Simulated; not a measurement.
# How long does r²SCAN take for CHGeI?

CHGeI has 4 atoms, and is taken here as neutral and with spin multiplicity 1. A run at the r²SCAN-D4/def2-SVP level (77 basis functions) needed 2.0 s, on 1 thread of an Arm Neoverse V1.

Neighbour distances: C–I 2.07 Å, Ge–C 1.74 Å, I–H 1.65 Å. Single points, computed with an electronic-structure code. Each one ran with 1 thread of an Arm Neoverse V1.

| Method | Basis | Energy (hartree) | Wall time | Notes |
| --- | --- | --- | --- | --- |
| r²SCAN-D4 | def2-SVP (77 functions) | −2413.02217 | 2.0 s | no search from other starts; core potential |
| HF | STO-3G (51 functions) | −8940.11948 | 0.66 s |  |

No cost ratio is given, since the runs differ in settings.

The r²SCAN-D4/def2-SVP run was launched with `dft run input.yaml --threads 1 --pin off --max-ram 2610MiB --events-out events.jsonl --progress --plain --runs-dir runs`.

Each time is the wall time of a single run on a host shared with other jobs, which makes it rough. The program was a development build of December 2026, and later builds may differ in speed. Unless noted, its times include a search for a lower state from other starts. Results belong to these settings; their convergence is not shown here.
